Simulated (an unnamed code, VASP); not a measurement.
# Timings for Rb2TiI6: PBE and HSE06

The system is a crystal of composition Rb2TiI6. A run at the HSE06 level (9 atoms, 2×2×2 k mesh) took 8.5 min in VASP, with 1 MPI rank on an Intel Xeon Platinum 8488C (Sapphire Rapids).

Cell: 9 atoms, space group Fm-3m, edges of 7.771 Å, angles of 60°, 36.87 Å³ per atom. Single point with forces, stress and fields on a grid, run with VASP 6.6.1. Settings: plane waves to 400 eV with PAW (I, Rb_sv, Ti_sv); a 2×2×2 k mesh; no spin polarisation. HSE06 (PRECFOCK = Fast) took 8.5 min with 1 MPI rank on an Intel Xeon Platinum 8488C (Sapphire Rapids). Result: gap 1.75 eV, pressure 6.1 GPa, largest force 1.751 eV/Å.

The forces show that the atoms are well away from equilibrium. The time of HSE06 includes a first step with PBE, which took 47 s.

The cell is the same as above. Single point with forces and stress, computed with the unnamed code. Settings: plane waves to 420 eV with PAW; a 3×3×3 k mesh; no spin polarisation; PBE. Result: gap 0.77 eV, pressure 6.3 GPa, largest force 1.945 eV/Å.

The forces show that the atoms are well away from equilibrium.

Each step of the HSE06 run was launched with `mpirun -np 1 vasp_std > vasp.out`.

Each time is the wall time of a single run on a shared host, where other jobs can slow it. Gaps are read on the k mesh, which can miss the band edges. The results hold for the settings shown, and need not be converged.
